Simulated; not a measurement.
What r²SCAN and CCSD(T) cost for C2H8BrNSi2

C2H8BrNSi2 (SMILES C=C[SiH2]N[SiH2]Br) has 14 atoms, and is taken here as neutral and with spin multiplicity 1. A run at the CCSD(T)/def2-SVP level (150 basis functions) took 42 s, on 2 threads of an Intel Xeon Platinum 8375C (Ice Lake).

Neighbour distances include: Si–Br 2.25 Å, Si–N 1.73 to 1.75 Å, Si–C 1.87 Å, C–C 1.34 Å. Single points, run with an electronic-structure code. Each one ran with 2 threads of an Intel Xeon Platinum 8375C (Ice Lake).

Method   Basis                       Energy (hartree)  Correlation energy (hartree)  Wall time  Notes
MP2      def2-TZVPP (337 functions)  −3286.34825       −1.05219                      18 s       22 frozen orbitals
CCSD(T)  def2-SVP (150 functions)    −3285.56294       −0.94743                      42 s       22 frozen orbitals

No ratio is drawn from the two times, since the runs differ in settings.

Another geometry was used too. Neighbour distances include: Si–Br 2.21 Å, Si–N 1.71 to 1.74 Å, Si–C 1.88 Å, C–C 1.32 Å. Single point, computed with an electronic-structure code. Settings: def2-SVP (150 functions); no search from other starts. r²SCAN-D4 took 3.3 s on 2 threads of an Intel Xeon Platinum 8375C (Ice Lake). Result: energy −3288.25104 hartree, HOMO–LUMO gap 5.17 eV.

The CCSD(T)/def2-SVP run was launched with:
    dft run input.yaml --threads 2 --pin off --max-ram 5220MiB --events-out events.jsonl --progress --plain --runs-dir runs

Times are wall-clock times, each measured once on a shared host, where other jobs can slow it. The times of the program are those of a development build of December 2026. Unless noted, its times include a search for a lower state from other starts. Results belong to these settings; their convergence is not shown here.
